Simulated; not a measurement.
# The cost of calculations on CClOSi

CClOSi (SMILES O=[Si]=[C+]Cl) has 4 atoms, and is taken here with a charge of +1 and with spin multiplicity 1. A run at the r²SCAN-D4/def2-SVP level (64 basis functions) finished in 1.2 s, on 1 thread of an Arm Neoverse V2. Every run below took under ten seconds.

Neighbour distances: C–Cl 1.59 Å, Si–O 1.48 Å, Si–C 1.83 Å. Single points, computed with an electronic-structure code. Each one ran with 1 thread of an Arm Neoverse V2.
- r²SCAN-D4 (def2-SVP, 64 functions; no search from other starts): 1.2 s; energy −862.09234 hartree
- HF (STO-3G, 28 functions): 0.12 s; energy −850.95340 hartree

No ratio is drawn from the two times, since the runs differ in settings.

The r²SCAN-D4/def2-SVP run was launched with `dft run input.yaml --threads 1 --pin off --max-ram 2610MiB --events-out events.jsonl --progress --plain --runs-dir runs`.

Each time is the wall time of a single run on a host shared with other jobs, which makes it rough. The program was a development build of December 2026, and later builds may differ in speed. Unless noted, its times include a search for a lower state from other starts. Results belong to these settings; their convergence is not shown here.
